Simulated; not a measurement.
How long does PBE0 take for Na2I2?

Na2I2 has 4 atoms, and is taken here as neutral and with spin multiplicity 3, which need not be its ground state. A run at the PBE0-D4/def2-TZVP level (164 basis functions) finished in 15 s, on 4 threads of an Arm Neoverse V1.

Neighbour distances: Na–I 2.92 Å, Na–Na 3.46 Å. Single points, run with an electronic-structure code. Settings: def2-TZVP (164 functions); unrestricted; no search from other starts; core potential. Hardware for each run: 4 threads of an Arm Neoverse V1.

Method     Energy (hartree)  Wall time  Notes
PBE-D4     −919.80910        4.3 s      started from an earlier run
r²SCAN-D4  −920.23099        22 s       started from an earlier run
PBE0-D4    −919.87809        15 s

No ratio to PBE-D4 is drawn for r²SCAN-D4 or PBE0-D4, because of different settings or a start from an earlier run.

The PBE0-D4 run was launched with:
    dft run in.yaml --threads 4 --pin off --events-out ev --progress --plain --max-ram 3916MiB

Times are wall-clock times, each measured once on a shared host, where other jobs can slow it. The times of the program are those of a development build of December 2026. The results hold for the settings shown, and need not be converged.
